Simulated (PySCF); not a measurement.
# How long does PBE0 take for C4H5O2?

C4H5O2 (SMILES C=C([O-])C(C)=O) has 11 atoms, and is taken here with a charge of −1 and with spin multiplicity 1. A run at the PBE0-D3(BJ)/ma-def2-TZVP level (240 basis functions) needed 20 s in PySCF, on 1 thread of an Arm Neoverse N1. Every run below took under a minute.

Neighbour distances: C–O 1.22 to 1.27 Å, C–C 1.38 to 1.53 Å, C–H 1.09 to 1.10 Å. Single points, computed with PySCF 2.14.0 (with in-house routines). Settings: ma-def2-TZVP (240 functions); density fitting. Hardware for each run: 1 thread of an Arm Neoverse N1.
- PBE-D3(BJ): 41 s; energy −305.67642 hartree, HOMO–LUMO gap 1.93 eV
- LC-ωPBE: 42 s; energy −305.81701 hartree, HOMO–LUMO gap 6.95 eV
- PBE0-D3(BJ): 20 s; energy −305.67715 hartree, HOMO–LUMO gap 3.61 eV

At the same numerical settings on the same kind of machine, PBE0-D3(BJ) took about 0.49 times as long as PBE-D3(BJ). A ratio under one can come from fewer iterations or a quieter host. The highest filled level lies above zero in at least one run, where the extra charge is then held only by the finite basis.

Each time is the wall time of a single run on a host shared with other jobs, which makes it rough. The results hold for the settings shown, and need not be converged.
